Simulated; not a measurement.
# How long does B3LYP take for CH3BClSi?

CH3BClSi has 7 atoms, and is taken here with a charge of −1 and with spin multiplicity 1. A run at the B3LYP-D4/def2-SVPD level (115 basis functions) needed 4.2 s, on 1 thread of an Arm Neoverse V1. Every run below took under ten seconds.

Neighbour distances include: B–Cl 1.85 Å, B–Si 1.96 Å, B–C 1.47 Å, Si–H 1.55 Å. Single point with forces, computed with an electronic-structure code. Settings: def2-SVPD (115 functions). B3LYP-D4 took 4.2 s on 1 thread of an Arm Neoverse V1. Result: energy −814.24716 hartree.

Another geometry was used too. Neighbour distances include: B–Cl 1.87 Å, B–Si 1.95 Å, B–C 1.46 Å, Si–H 1.62 Å. Single point with forces, run with an electronic-structure code. Settings: def2-SVPD (115 functions). HF took 5.1 s on 1 thread of an Arm Neoverse N1. Result: energy −812.42554 hartree.

The B3LYP-D4 run was launched with `dft run input.yaml --threads 1 --pin off --max-ram 2560MiB --backend cpu --events-out ev --progress --plain --runs-dir out`.

Times are wall-clock times, each measured once on a host shared with other jobs, which makes it rough. The times of the program are those of a development build of December 2026. Unless noted, its times include a search for a lower state from other starts. Results belong to these settings; their convergence is not shown here.
